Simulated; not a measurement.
What PBE and PBE0 cost for Be6S6

Be6S6 has 12 atoms, and is taken here with a charge of +1 and with spin multiplicity 2. A run at the PBE0-D4/def2-TZVP level (336 basis functions) took 51 s, on 4 threads of an Arm Neoverse V2. Every run below took under a minute.

Neighbour distances: Be–S 1.90 Å. Single points, run with an electronic-structure code. Settings: def2-TZVP (336 functions); unrestricted; no search from other starts. Each run used 4 threads of an Arm Neoverse V2.

Method   Energy (hartree)  Wall time  Notes
PBE-D4   −2476.75924       17 s       started from an earlier run
B97M-V   −2477.48833       58 s       started from an earlier run
PBE0-D4  −2476.96712       51 s

No ratio to PBE-D4 is drawn for B97M-V or PBE0-D4, because of different settings or a start from an earlier run.

The PBE0-D4 run was launched with:
    dft run in.yaml --threads 4 --pin off --events-out ev --progress --plain --max-ram 4787MiB

Each time is the wall time of a single run on a host shared with other jobs, which makes it rough. The program was a development build of December 2026, and later builds may differ in speed. Results belong to these settings; their convergence is not shown here.
